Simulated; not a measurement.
# What r²SCAN and CCSD(T) cost for CH3InSn

CH3InSn has 6 atoms, and is taken here as neutral and with spin multiplicity 1. A run at the CCSD(T)/def2-TZVP level (149 basis functions) finished in 3.1 min, on 1 thread of an AMD EPYC (Zen 3). Every run below took under five minutes.

Neighbour distances: Sn–C 2.15 Å, In–C 2.28 Å, Sn–H 1.80 Å, C–H 1.10 to 1.11 Å. Single points, run with an electronic-structure code. Settings: core potential. Each one ran with 1 thread of an AMD EPYC (Zen 3).

| Method | Basis | Energy (hartree) | Correlation energy (hartree) | HOMO–LUMO gap (eV) | Dipole (D) | Wall time | Notes |
| --- | --- | --- | --- | --- | --- | --- | --- |
| PBE0 | def2-TZVPD (176 functions) | −444.29023 | – | 3.26 | 2.18 | 21 s | also forces |
| CCSD(T) | def2-TZVP (149 functions) | −442.94372 | −0.78225 | – | – | 3.1 min | 9 frozen orbitals |

No ratio is drawn from the two times, since the runs differ in settings.

Another geometry was used too. Neighbour distances: Sn–C 2.14 Å, In–C 2.37 Å, Sn–H 1.81 Å, C–H 1.10 Å. Single point, run with an electronic-structure code. Settings: def2-SVP (81 functions); no search from other starts; core potential. r²SCAN-D4 took 5.1 s on 1 thread of an AMD EPYC (Zen 3). Result: energy −444.39827 hartree, HOMO–LUMO gap 2.04 eV.

The CCSD(T)/def2-TZVP run was launched with `dft run input.yaml --threads 1 --pin off --max-ram 2610MiB --events-out events.jsonl --progress --plain --runs-dir runs`.

Times are wall-clock times, each measured once on a shared host, where other jobs can slow it. The times of the program are those of a development build of December 2026. Unless noted, its times include a search for a lower state from other starts. Results belong to these settings; their convergence is not shown here.
